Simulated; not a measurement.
# CH3GeInO at 2 levels of theory: results, times and hardware

CH3GeInO has 7 atoms, and is taken here as neutral and with spin multiplicity 1. A run at the r²SCAN-D4/def2-SVP level (101 basis functions) finished in 2.2 s, on 2 threads of an Arm Neoverse V1.

Neighbour distances include: In–Ge 3.03 Å, In–O 2.44 Å, In–C 2.56 Å, Ge–C 1.86 Å. Single points, computed with an electronic-structure code. Each run used 2 threads of an Arm Neoverse V1.
- r²SCAN-D4 (def2-SVP, 101 functions; no search from other starts; core potential): 2.2 s; energy −2381.88935 hartree
- HF (STO-3G, 58 functions): 0.67 s; energy −7847.48550 hartree

No cost ratio is given, since the runs differ in settings.

The r²SCAN-D4/def2-SVP run was launched with `dft run input.yaml --threads 2 --pin off --max-ram 4350MiB --events-out events.jsonl --progress --plain --runs-dir runs`.

Times are wall-clock times, each measured once on a shared host, where other jobs can slow it. The times of the program are those of a development build of December 2026. Unless noted, its times include a search for a lower state from other starts. The results hold for the settings shown, and need not be converged.
